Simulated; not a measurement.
# C2H4BNa at 2 levels of theory: results, times and hardware

C2H4BNa has 8 atoms, and is taken here as neutral and with spin multiplicity 1. A run at the r²SCAN-D4/def2-SVP level (77 basis functions) took 2.2 s, on 1 thread of an Arm Neoverse V1.

Neighbour distances: Na–C 2.39 Å, Na–B 2.40 Å, B–C 1.40 to 1.46 Å, C–H 1.08 to 1.09 Å. Single points, computed with an electronic-structure code. Each one ran with 1 thread of an Arm Neoverse V1.

| Method | Basis | Energy (hartree) | Wall time | Notes |
| --- | --- | --- | --- | --- |
| r²SCAN-D4 | def2-SVP (77 functions) | −265.47795 | 2.2 s | no search from other starts |
| HF | STO-3G (28 functions) | −261.26869 | 0.68 s |  |

No cost ratio is given, since the runs differ in settings.

The r²SCAN-D4/def2-SVP run was launched with `dft run input.yaml --threads 1 --pin off --max-ram 2610MiB --events-out events.jsonl --progress --plain --runs-dir runs`.

Times are wall-clock times, each measured once on a host shared with other jobs, which makes it rough. The program was a development build of December 2026, and later builds may differ in speed. Unless noted, its times include a search for a lower state from other starts. Results belong to these settings; their convergence is not shown here.
